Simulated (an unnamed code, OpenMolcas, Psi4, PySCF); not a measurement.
# B2NH2OF at 13 levels of theory: results, times and hardware

B2NH2OF has 7 atoms, and is taken here with a charge of +1 and with spin multiplicity 2. A run at the CCSD(T)/def2-SVP level (80 basis functions) took 65 s in the unnamed code, on 1 thread of an Arm Neoverse V2. Every run below took under five minutes.

Neighbour distances include: B–F 1.32 Å, B–O 1.35 Å, B–N 1.40 to 1.42 Å, B–B 1.60 Å. Single points, computed with the unnamed code. Settings: def2-SVP (80 functions); unrestricted. Hardware for each run: 1 thread of an Arm Neoverse V2.

| Method | Energy (hartree) | Correlation energy (hartree) | Wall time | Notes |
| --- | --- | --- | --- | --- |
| PBE | −279.96936 | – | 7.5 s |  |
| SVWN5 | −278.12611 | – | 3.9 s |  |
| r²SCAN | −280.13606 | – | 16 s |  |
| HF | −278.85040 | – | 3.0 s |  |
| B3LYP | −280.27839 | – | 11 s |  |
| PBE0 | −279.96953 | – | 11 s |  |
| ωB97M-V | −280.18582 | – | 93 s |  |
| B2PLYP | −280.02806 | – | 12 s | 5 frozen orbitals |
| MP2 | −279.52459 | −0.67420 | 3.9 s | 5 frozen orbitals |
| RPA@PBE | −279.83125 | −1.03668 | 14 s | 5 frozen orbitals |
| CCSD(T) | −279.56336 | −0.71297 | 65 s | 5 frozen orbitals |

No ratio to PBE is drawn for the higher levels, because of different settings or searches for a lower state. MP2 gives 95 % of the correlation energy of CCSD(T).

The geometry is the same as above. Single points, computed with Psi4 1.11. Settings: def2-SVP (80 functions); unrestricted.

| Method | Energy (hartree) | Correlation energy (hartree) | Hardware | Notes |
| --- | --- | --- | --- | --- |
| PBE | −279.96936 | – | 1 thread, AMD EPYC 9B14 (Zen 4) | also forces |
| r²SCAN | −280.13607 | – | 1 thread, AMD EPYC 9B14 (Zen 4) |  |
| HF | −278.85040 | – | 1 thread, AMD EPYC 7R43 (Zen 3) | also forces |
| PBE0 | −279.96953 | – | 1 thread, AMD EPYC 9B14 (Zen 4) |  |
| B2PLYP | −280.02808 | – | 1 thread, AMD EPYC 9B14 (Zen 4) | 5 frozen orbitals; density fitting for correlation |
| MP2 | −279.52459 | −0.67420 | 1 thread, AMD EPYC 7R43 (Zen 3) | 5 frozen orbitals |
| MP3 | −279.52967 | −0.67927 | 1 thread, Intel Xeon 6975P-C (Granite Rapids) | 5 frozen orbitals |
| CCSD | −279.54238 | −0.69199 | 1 thread, AMD EPYC 7R43 (Zen 3) | 5 frozen orbitals |

MP2 gives 97 % of the correlation energy of CCSD.

The geometry is the same as above. Single points, run with PySCF 2.14.0. Settings: def2-SVP (80 functions); unrestricted. Each run used 1 thread of an Intel Xeon Platinum 8259CL (Cascade Lake).

| Method | Energy (hartree) | Correlation energy (hartree) | Notes |
| --- | --- | --- | --- |
| PBE | −279.96936 | – |  |
| r²SCAN | −280.13607 | – |  |
| PBE0 | −279.96953 | – |  |
| CCSD(T) | −279.56336 | −0.71297 | 5 frozen orbitals |

The geometry is the same as above. Single points, run with OpenMolcas 26.06. Settings: def2-SVP (80 functions). Hardware for each run: 1 thread of an AMD EPYC 7R43 (Zen 3).

| Method | Energy (hartree) | Notes |
| --- | --- | --- |
| PBE | −279.96936 | unrestricted |
| r²SCAN | −280.13606 | unrestricted |
| HF | −278.85040 | unrestricted |
| PBE0 | −279.96953 | unrestricted |
| CCSD(T) | −279.56335 | 5 frozen orbitals; restricted open-shell |

The CCSD(T) (unnamed code) run was launched with `dft run in.yaml --threads 1 --pin off --max-ram 3480MiB --events-out events.jsonl --progress --plain --runs-dir runs`.

Times are wall-clock times, each measured once on a shared host, where other jobs can slow it. The times of the unnamed code are those of a development build of December 2026. Unless noted, its times include a search for a lower state from other starts. The results hold for the settings shown, and need not be converged.
